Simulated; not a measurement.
# The cost of calculations on Ba7ScSn8O24

The system is a supercell of composition Ba7ScSn8O24 with a charge of +1 per cell. A run at the HSE06 level (40 atoms, 1×1×1 shifted k mesh) needed 1.7 min, on 7 threads of an Arm Neoverse V2. Every run below took under five minutes.

Cell: 40 atoms, edges of 8.244 Å, angles of 90°, 14.01 Å³ per atom. Single point with forces, populations and analysis of states, computed with an electronic-structure code. Settings: plane waves to 420 eV with PAW; a 1×1×1 shifted k mesh; no spin polarisation; symmetry off. HSE06 took 1.7 min on 7 threads of an Arm Neoverse V2. Result: gap 4.08 eV, largest force 0.145 eV/Å.

Starting cell: 40 atoms, edges of 8.244 Å, angles of 90°, 14.01 Å³ per atom. Its atoms' positions may differ from those above. Relaxation of the atoms, computed with an electronic-structure code. Further output: populations. Settings: plane waves to 420 eV with PAW; a 1×1×1 shifted k mesh; no spin polarisation; symmetry off. PBEsol took 56 s on 7 threads of an Arm Neoverse V2. Result: gap 2.42 eV.

The HSE06 run was launched with `dft run in.yaml --threads 7 --pin off --max-ram 13300MiB --runs-dir r --events-out ev --progress --plain`.

Times are wall-clock times, each measured once on a host shared with other jobs, which makes it rough. The program was a development build of December 2026, and later builds may differ in speed. Gaps lie between the cell's highest filled and lowest empty level on the k mesh. The 1×1×1 mesh is coarse, and a denser one would cost more. Results belong to these settings; their convergence is not shown here.
